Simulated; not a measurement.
# The cost of calculations on CH6AgSi

CH6AgSi has 9 atoms, and is taken here with a charge of +1 and with spin multiplicity 1. A run at the CCSD(T)/def2-TZVPPD level (243 basis functions) took 1.8 min, on 4 threads of an AMD EPYC 7R43 (Zen 3). Every run below took under five minutes.

Neighbour distances: Ag–C 2.34 Å, Si–C 1.94 Å, Si–H 1.48 Å, C–H 1.10 Å. Single points, computed with an electronic-structure code. Settings: core potential. Hardware for each run: 4 threads of an AMD EPYC 7R43 (Zen 3).

| Method | Basis | Energy (hartree) | Correlation energy (hartree) | HOMO–LUMO gap (eV) | Wall time | Notes |
| --- | --- | --- | --- | --- | --- | --- |
| BLYP-D4 | def2-TZVPPD (243 functions) | −477.89203 | – | – | 1.8 s |  |
| PBE-D4 | def2-TZVPPD (243 functions) | −477.74669 | – | – | 1.6 s |  |
| B97M-V | def2-TZVPPD (243 functions) | −477.86798 | – | – | 6.0 s |  |
| r²SCAN-D4 | def2-TZVPPD (243 functions) | −477.94423 | – | – | 2.9 s |  |
| B3LYP-D4 | def2-TZVPPD (243 functions) | −478.04223 | – | – | 2.1 s |  |
| HSE06-D4 | def2-TZVPPD (243 functions) | −477.76498 | – | – | 2.1 s |  |
| PBE0-D4 | def2-TZVPPD (243 functions) | −477.77572 | – | 5.56 | 2.1 s |  |
| B2PLYP | def2-TZVPPD (243 functions) | −477.70426 | – | – | 4.1 s | 6 frozen orbitals |
| MP2 | def2-QZVPPD (425 functions) | −477.28302 | −1.05680 | – | 13 s | 6 frozen orbitals |
| CCSD(T) | def2-TZVPPD (243 functions) | −477.21199 | −0.99815 | – | 1.8 min | 6 frozen orbitals |

With matching settings and hardware, PBE0-D4/def2-TZVPPD took about 1.4 times as long as PBE-D4/def2-TZVPPD, B2PLYP/def2-TZVPPD about 2.6 times and CCSD(T)/def2-TZVPPD about 69 times. No ratio to PBE-D4/def2-TZVPPD is drawn for MP2/def2-QZVPPD, since the runs differ in settings.

The CCSD(T)/def2-TZVPPD run was launched with `dft run in.yaml --threads 4 --pin off --events-out ev --progress --plain --max-ram 9574MiB`.

Times are wall-clock times, each measured once on a shared host, where other jobs can slow it. The times of the program are those of a development build of December 2026. Unless noted, its times include a search for a lower state from other starts. Results belong to these settings; their convergence is not shown here.
